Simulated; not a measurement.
# CH8OSSi3: results and run times by method

CH8OSSi3 (SMILES O=C[Si]([SiH3])([SiH3])S) has 14 atoms, and is taken here as neutral and with spin multiplicity 1. A run at the CCSD(T)/def2-SVP level (140 basis functions) needed 9.3 s, on 2 threads of an Intel Xeon 6975P-C (Granite Rapids).

Neighbour distances include: Si–S 2.17 Å, Si–Si 2.34 to 2.35 Å, Si–C 1.94 Å, C–O 1.20 Å. Single points, computed with an electronic-structure code. Hardware for each run: 2 threads of an Intel Xeon 6975P-C (Granite Rapids).
- MP2 (def2-TZVPP, 342 functions; 22 frozen orbitals): 10 s; energy −1382.74585 hartree, correlation energy −0.93473 hartree
- CCSD(T) (def2-SVP, 140 functions; 22 frozen orbitals): 9.3 s; energy −1382.07364 hartree, correlation energy −0.84699 hartree

No ratio is drawn from the two times, since the runs differ in settings.

Another geometry was used too. Neighbour distances include: Si–S 2.20 Å, Si–Si 2.34 Å, Si–C 1.91 Å, C–O 1.21 Å. Single point, computed with an electronic-structure code. Settings: def2-SVP (140 functions); no search from other starts. r²SCAN-D4 took 1.8 s on 2 threads of an Intel Xeon 6975P-C (Granite Rapids). Result: energy −1384.15431 hartree, HOMO–LUMO gap 3.25 eV.

The CCSD(T)/def2-SVP run was launched with `dft run input.yaml --threads 2 --pin off --max-ram 5220MiB --events-out events.jsonl --progress --plain --runs-dir runs`.

Times are wall-clock times, each measured once on a shared host, where other jobs can slow it. The program was a development build of December 2026, and later builds may differ in speed. Unless noted, its times include a search for a lower state from other starts. The results hold for the settings shown, and need not be converged.
